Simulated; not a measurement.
# How long does r²SCAN take for C3H2NaO?

C3H2NaO has 7 atoms, and is taken here as neutral and with spin multiplicity 2. A run at the r²SCAN-D4/def2-SVP level (81 basis functions) finished in 5.1 s, on 2 threads of an Intel Xeon at 2.5 GHz (Skylake/Cascade Lake). Every run below took under ten seconds.

Neighbour distances include: Na–O 2.11 Å, Na–C 2.32 to 2.58 Å, C–O 1.23 Å, C–C 1.36 to 1.46 Å. Single points, computed with an electronic-structure code. Settings: unrestricted. Hardware for each run: 2 threads of an Intel Xeon at 2.5 GHz (Skylake/Cascade Lake).

| Method | Basis | Energy (hartree) | Wall time | Notes |
| --- | --- | --- | --- | --- |
| r²SCAN-D4 | def2-SVP (81 functions) | −352.60018 | 5.1 s | no search from other starts |
| HF | STO-3G (31 functions) | −346.91234 | 0.59 s |  |

No cost ratio is given, since the runs differ in settings.

The r²SCAN-D4/def2-SVP run was launched with `dft run input.yaml --threads 2 --pin off --max-ram 4350MiB --events-out events.jsonl --progress --plain --runs-dir runs`.

Times are wall-clock times, each measured once on a host shared with other jobs, which makes it rough. The times of the program are those of a development build of December 2026. Unless noted, its times include a search for a lower state from other starts. Results belong to these settings; their convergence is not shown here.
